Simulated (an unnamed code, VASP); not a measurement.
# GdCd: results and run times by method

The system is a crystal of composition GdCd. A run at the HSE06 level (2 atoms, 6×6×6 k mesh) took 91 s in the unnamed code, on 2 threads of an Arm Neoverse V2, building on an earlier run.

Starting cell: 2 atoms, space group Pm-3m, edges of 3.760 Å, angles of 90°, 26.57 Å³ per atom. Relaxations of cell and atoms, run with VASP 6.6.1. Further output: populations. Settings: plane waves to 600 eV with PAW (Cd, Gd); a 7×7×7 k mesh; spin-polarised.

| Method | Relaxed volume (Å³/atom) | Gap (eV) | Net moment (μB) |
| --- | --- | --- | --- |
| LDA | 24.80 | none | 7.27 |
| PBEsol | 25.71 | none | 7.43 |
| r²SCAN-D3(BJ) | 25.92 | none | 7.65 |

No ratio to LDA is drawn for r²SCAN-D3(BJ), since the runs differ in hardware and settings. The cell relaxes to 25.92 Å³ per atom with r²SCAN-D3(BJ), against 24.80 with LDA.

Another cell: 2 atoms, space group Pm-3m, edges of 3.786 Å, angles of 90°, 27.13 Å³ per atom. Single points with forces, stress and populations, run with the unnamed code. Settings: plane waves to 420 eV with PAW. Hardware for each run: 2 threads of an Arm Neoverse V2.

| Method | k mesh | Gap (eV) | Pressure (GPa) | Net moment (μB) | Wall time | Notes |
| --- | --- | --- | --- | --- | --- | --- |
| PBE+U | 8×8×8 | none | 0.7 | – | 6.0 s | U = 6 eV on Gd; no spin polarisation |
| HSE06 | 6×6×6 | none | −0.1 | 7.81 | 91 s | spin-polarised; started from an earlier run; also fields on a grid |

No ratio is drawn from the two times, since the runs differ in settings.

The HSE06 run was launched with `dft run input.yaml --threads 2 --pin off --max-ram 2662MiB --backend cpu --events-out ev --progress --plain --runs-dir out`.

Times are wall-clock times, each measured once on a host shared with other jobs, which makes it rough. The unnamed code was a development build of December 2026, and later builds may differ in speed. With spin, its times can include a search for a lower state. Results belong to these settings; their convergence is not shown here.
